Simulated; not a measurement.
# C2H7CuSn: results and run times by method

C2H7CuSn (SMILES C[CH2][SnH2][Cu]) has 11 atoms, and is taken here as neutral and with spin multiplicity 1. A run at the CCSD(T)/def2-SVP level (120 basis functions) finished in 38 s, on 2 threads of an Arm Neoverse V2. Every run below took under a minute.

Neighbour distances include: Cu–Sn 2.46 Å, Sn–C 2.20 Å, C–C 1.53 Å, Sn–H 1.74 Å. Single points, run with an electronic-structure code. Settings: core potential. Each one ran with 2 threads of an Arm Neoverse V2.

| Method | Basis | Energy (hartree) | Correlation energy (hartree) | HOMO–LUMO gap (eV) | Dipole (D) | Wall time | Notes |
| --- | --- | --- | --- | --- | --- | --- | --- |
| PBE0 | def2-TZVPD (241 functions) | −1934.92933 | – | 4.46 | 2.68 | 13 s | also forces |
| MP2 | def2-TZVPP (274 functions) | −1933.66822 | −1.55899 | – | – | 10 s | 11 frozen orbitals |
| CCSD(T) | def2-SVP (120 functions) | −1932.61880 | −0.83576 | – | – | 38 s | 11 frozen orbitals |

No ratio to PBE0/def2-TZVPD is drawn for MP2/def2-TZVPP or CCSD(T)/def2-SVP, since the runs differ in settings.

Another geometry was used too. Neighbour distances include: Cu–Sn 2.40 Å, Sn–C 2.18 Å, C–C 1.51 Å, Sn–H 1.67 Å. Single point, computed with an electronic-structure code. Settings: def2-SVP (120 functions); no search from other starts; core potential. r²SCAN-D4 took 2.5 s on 2 threads of an Arm Neoverse V2. Result: energy −1934.93090 hartree.

The CCSD(T)/def2-SVP run was launched with `dft run input.yaml --threads 2 --pin off --max-ram 4350MiB --events-out events.jsonl --progress --plain --runs-dir runs`.

Times are wall-clock times, each measured once on a host shared with other jobs, which makes it rough. The program was a development build of December 2026, and later builds may differ in speed. Unless noted, its times include a search for a lower state from other starts. The results hold for the settings shown, and need not be converged.
